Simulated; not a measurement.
# CHCaFSi: results and run times by method

CHCaFSi (SMILES C#[Si][Ca][F]) has 5 atoms, and is taken here as neutral and with spin multiplicity 3, which need not be its ground state. A run at the r²SCAN-D4/def2-SVP level (75 basis functions) needed 4.5 s, on 2 threads of an Arm Neoverse V1. Every run below took under ten seconds.

Neighbour distances: Ca–Si 2.74 Å, Ca–F 1.91 Å, Si–C 1.78 Å, C–H 1.09 Å. Single points, run with an electronic-structure code. Settings: unrestricted. Each run used 2 threads of an Arm Neoverse V1.

| Method | Basis | Energy (hartree) | Wall time | Notes |
| --- | --- | --- | --- | --- |
| r²SCAN-D4 | def2-SVP (75 functions) | −1105.12637 | 4.5 s | no search from other starts |
| HF | STO-3G (33 functions) | −1091.35280 | 2.2 s |  |

No cost ratio is given, since the runs differ in settings. ⟨S²⟩ of the unrestricted determinant reaches 3.28, against 2.00 for a pure spin state.

The r²SCAN-D4/def2-SVP run was launched with `dft run input.yaml --threads 2 --pin off --max-ram 4350MiB --events-out events.jsonl --progress --plain --runs-dir runs`.

Times are wall-clock times, each measured once on a shared host, where other jobs can slow it. The program was a development build of December 2026, and later builds may differ in speed. Unless noted, its times include a search for a lower state from other starts. Results belong to these settings; their convergence is not shown here.
